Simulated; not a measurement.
# Ga2N2 at 11 levels of theory: results, times and hardware

Ga2N2 has 4 atoms, and is taken here as neutral and with spin multiplicity 3, which need not be its ground state. A run at the RPA@PBE/def2-TZVP level (158 basis functions) finished in 6.5 s, on 2 threads of an Arm Neoverse V1, building on an earlier run.

Neighbour distances: Ga–Ga 2.69 Å, Ga–N 2.29 Å, N–N 1.13 Å. Single points, run with an electronic-structure code. Settings: unrestricted; no search from other starts; started from an earlier run. Hardware for each run: 2 threads of an Arm Neoverse V1.

| Method | Basis | Energy (hartree) | Correlation energy (hartree) | Wall time | Notes |
| --- | --- | --- | --- | --- | --- |
| PBE-D4 | def2-TZVP (158 functions) | −3958.55496 | – | 4.1 s |  |
| revPBE-D4 | def2-TZVP (158 functions) | −3958.95733 | – | 3.9 s |  |
| B97M-V | def2-TZVP (158 functions) | −3958.47555 | – | 15 s |  |
| r²SCAN-D4 | def2-TZVP (158 functions) | −3959.15755 | – | 11 s |  |
| HF | STO-3G (46 functions) | −3909.45070 | – | 3.3 s |  |
| B3LYP-D4 | def2-TZVP (158 functions) | −3959.35074 | – | 7.0 s |  |
| HSE06-D4 | def2-TZVP (158 functions) | −3958.60368 | – | 7.5 s |  |
| PBE0-D4 | def2-TZVP (158 functions) | −3958.60900 | – | 7.5 s |  |
| PBE-QIDH | def2-TZVP (158 functions) | −3957.89353 | – | 12 s | 20 frozen orbitals |
| MP2 | def2-TZVP (158 functions) | −3956.19658 | −0.76340 | 6.5 s | 20 frozen orbitals |
| RPA@PBE | def2-TZVP (158 functions) | −3956.54382 | −1.19254 | 6.5 s | 20 frozen orbitals |

No ratio to PBE-D4/def2-TZVP is drawn for the higher levels, because of a start from an earlier run. ⟨S²⟩ of the unrestricted determinant reaches 3.26, against 2.00 for a pure spin state.

The RPA@PBE/def2-TZVP run was launched with `dft run in.yaml --threads 2 --pin off --events-out ev --progress --plain --max-ram 4352MiB`.

Times are wall-clock times, each measured once on a shared host, where other jobs can slow it. The times of the program are those of a development build of December 2026. The results hold for the settings shown, and need not be converged.
